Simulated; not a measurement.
# What PBE and HSE06 cost for TaP

The system is a crystal of composition TaP. A run at the HSE06-D3(BJ) level (4 atoms, 8×8×8 k mesh) needed 1.8 min, on 4 threads of an Arm Neoverse V1. Every run below took under five minutes.

Starting cell: 4 atoms, space group I4_1/amd, edges of 5.730 Å, angles of 144.5°, 144.5° and 51.1°, 15.79 Å³ per atom. Relaxations at fixed volume, computed with an electronic-structure code. Settings: a 10×10×10 k mesh; no spin polarisation. Each one ran with 4 threads of an Arm Neoverse V2.

| Method | Basis | Gap (eV) | Wall time |
| --- | --- | --- | --- |
| RPBE-D4 | PAW, 420 eV | none | 9.0 s |
| revPBE-D3(BJ) | PAW, 420 eV | none | 7.1 s |
| r²SCAN+rVV10 | PAW, 500 eV | none | 22 s |

No ratio to RPBE-D4 is drawn for r²SCAN+rVV10, since the runs differ in settings.

The cell is the same as at the start above. Single points with forces, stress, populations and fields on a grid, run with an electronic-structure code. Settings: plane waves to 420 eV with PAW; an 8×8×8 k mesh; no spin polarisation. Each one ran with 4 threads of an Arm Neoverse V1.

| Method | Gap (eV) | Pressure (GPa) | Wall time | Notes |
| --- | --- | --- | --- | --- |
| PBE | none | 1.9 | 2.7 s |  |
| HSE06-D3(BJ) | none | −10.6 | 1.8 min | also DOS |

No cost ratio is given, since the runs differ in settings.

The HSE06-D3(BJ) run was launched with `dft run input.yaml --threads 4 --pin off --max-ram 8192MiB --backend cpu --events-out ev --progress --plain --runs-dir out`.

Each time is the wall time of a single run on a host shared with other jobs, which makes it rough. The program was a development build of December 2026, and later builds may differ in speed. Results belong to these settings; their convergence is not shown here.
